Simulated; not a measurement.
# C4H14B2 at 9 levels of theory: results, times and hardware

C4H14B2 has 20 atoms, and is taken here as neutral and with spin multiplicity 1. A run at the CCSD(T)/def2-SVP level (154 basis functions) needed 25 s, on 4 threads of an Intel Xeon at 2.8 GHz, building on an earlier run. Every run below took under a minute.

Neighbour distances include: C–C 1.53 to 1.54 Å, B–C 1.59 Å, B–B 1.81 Å, C–H 1.10 to 1.11 Å. Single points, run with an electronic-structure code. Settings: no search from other starts. Hardware for each run: 4 threads of an Intel Xeon at 2.8 GHz.

| Method | Basis | Energy (hartree) | Correlation energy (hartree) | HOMO–LUMO gap (eV) | Dipole (D) | Wall time | Notes |
| --- | --- | --- | --- | --- | --- | --- | --- |
| PBE-D4 | def2-TZVP (270 functions) | −210.30401 | – | 5.64 | 1.03 | 3.8 s | started from an earlier run; also forces |
| revPBE-D4 | def2-TZVP (270 functions) | −210.59720 | – | 5.69 | – | 2.8 s | started from an earlier run |
| r²SCAN-D4 | def2-TZVP (270 functions) | −210.48265 | – | 6.24 | – | 4.5 s | started from an earlier run |
| HF | STO-3G (44 functions) | −206.49525 | – | 17.85 | – | 0.30 s |  |
| BHLYP-D4 | def2-TZVP (270 functions) | −210.49846 | – | 10.38 | – | 4.6 s | started from an earlier run |
| PBE0-D4 | def2-TZVP (270 functions) | −210.35631 | – | 7.97 | – | 7.0 s | started from an earlier run |
| PBE-QIDH | def2-TZVP (270 functions) | −210.30485 | – | – | – | 9.5 s | 6 frozen orbitals; started from an earlier run |
| MP2 | def2-TZVP (270 functions) | −209.96824 | −0.92598 | – | – | 6.0 s | 6 frozen orbitals; started from an earlier run |
| CCSD(T) | def2-SVP (154 functions) | −209.73296 | −0.90868 | – | – | 25 s | 6 frozen orbitals; started from an earlier run |

No ratio to PBE-D4/def2-TZVP is drawn for the higher levels, since the runs differ in settings.

The CCSD(T)/def2-SVP run was launched with `dft run in.yaml --threads 4 --pin off --events-out ev --progress --plain --max-ram 4787MiB`.

Each time is the wall time of a single run on a shared host, where other jobs can slow it. The program was a development build of December 2026, and later builds may differ in speed. Results belong to these settings; their convergence is not shown here.
